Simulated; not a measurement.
# Sn5F10 at 2 levels of theory: results, times and hardware

Sn5F10 has 15 atoms, and is taken here with a charge of −1 and with spin multiplicity 2. A run at the PBE0-D4/def2-SVP level (270 basis functions) needed 66 s, on 4 threads of an Arm Neoverse N1.

Neighbour distances: Sn–Sn 3.38 Å, Sn–F 2.13 to 2.44 Å. Single points, computed with an electronic-structure code. Settings: def2-SVP (270 functions); unrestricted; no search from other starts; core potential. Each run used 4 threads of an Arm Neoverse N1.

| Method | Energy (hartree) | Wall time | Notes |
| --- | --- | --- | --- |
| PBE-D4 | −2068.89107 | 28 s | started from an earlier run |
| PBE0-D4 | −2068.87020 | 66 s |  |

No ratio is drawn from the two times, since the runs differ in settings. The highest filled level lies above zero in at least one run, where the extra charge is then held only by the finite basis.

The PBE0-D4 run was launched with `dft run in.yaml --threads 4 --pin off --events-out ev --progress --plain --max-ram 6963MiB`.

Each time is the wall time of a single run on a shared host, where other jobs can slow it. The program was a development build of December 2026, and later builds may differ in speed. Results belong to these settings; their convergence is not shown here.
